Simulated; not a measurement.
# CH2CuKOSi at 2 levels of theory: results, times and hardware

CH2CuKOSi has 7 atoms, and is taken here as neutral and with spin multiplicity 1. A run at the r²SCAN-D4/def2-SVP level (111 basis functions) finished in 3.6 s, on 2 threads of an Arm Neoverse V1.

Neighbour distances include: K–Cu 3.10 Å, Cu–Si 2.27 Å, K–Si 3.41 Å, K–O 2.28 Å. Single points, computed with an electronic-structure code. Each run used 2 threads of an Arm Neoverse V1.

| Method | Basis | Energy (hartree) | Wall time | Notes |
| --- | --- | --- | --- | --- |
| r²SCAN-D4 | def2-SVP (111 functions) | −2643.77693 | 3.6 s | no search from other starts |
| HF | STO-3G (52 functions) | −2611.29556 | 2.5 s |  |

No ratio is drawn from the two times, since the runs differ in settings.

The r²SCAN-D4/def2-SVP run was launched with `dft run input.yaml --threads 2 --pin off --max-ram 4350MiB --events-out events.jsonl --progress --plain --runs-dir runs`.

Each time is the wall time of a single run on a host shared with other jobs, which makes it rough. The program was a development build of December 2026, and later builds may differ in speed. Unless noted, its times include a search for a lower state from other starts. Results belong to these settings; their convergence is not shown here.
